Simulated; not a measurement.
# The cost of calculations on GaSiO

GaSiO has 3 atoms, and is taken here with a charge of +1 and with spin multiplicity 1. A run at the CCSD(T)/cc-pVTZ level (107 basis functions) took 43 s, on 1 thread of an AMD EPYC 7R13 (Zen 3).

Neighbour distances: Ga–Si 2.42 Å, Ga–O 1.66 Å. Single points, run with an electronic-structure code. Settings: cc-pVTZ (107 functions). Hardware for each run: 1 thread of an AMD EPYC 7R13 (Zen 3).

| Method | Energy (hartree) | Correlation energy (hartree) | Wall time | Notes |
| --- | --- | --- | --- | --- |
| PBE | −2288.73248 | – | 21 s | unrestricted |
| r²SCAN | −2289.15513 | – | 1.7 min | unrestricted |
| HF | −2286.76715 | – | 26 s | unrestricted |
| B3LYP | −2289.29811 | – | 25 s | unrestricted |
| PBE0 | −2288.77006 | – | 21 s | unrestricted |
| ωB97M-V | −2289.08074 | – | 38 s | unrestricted |
| B2PLYP | −2288.64252 | – | 31 s | 20 frozen orbitals; unrestricted |
| RPA@PBE | −2287.29482 | −0.68011 | 29 s | 20 frozen orbitals; unrestricted |
| CCSD(T) | −2287.12692 | −0.43571 | 43 s | 20 frozen orbitals |

No ratio to PBE is drawn for the higher levels, because of different settings or searches for a lower state. ⟨S²⟩ of the unrestricted determinant reaches 1.08, against 0.00 for a pure spin state. The T1 diagnostic reaches 0.076, so coupled cluster is less dependable here than usual.

The CCSD(T) run was launched with `dft run in.yaml --threads 1 --pin off --events-out ev --progress --plain --max-ram 2816MiB --backend cpu`.

Each time is the wall time of a single run on a shared host, where other jobs can slow it. The program was a development build of December 2026, and later builds may differ in speed. Unless noted, its times include a search for a lower state from other starts. Results belong to these settings; their convergence is not shown here.
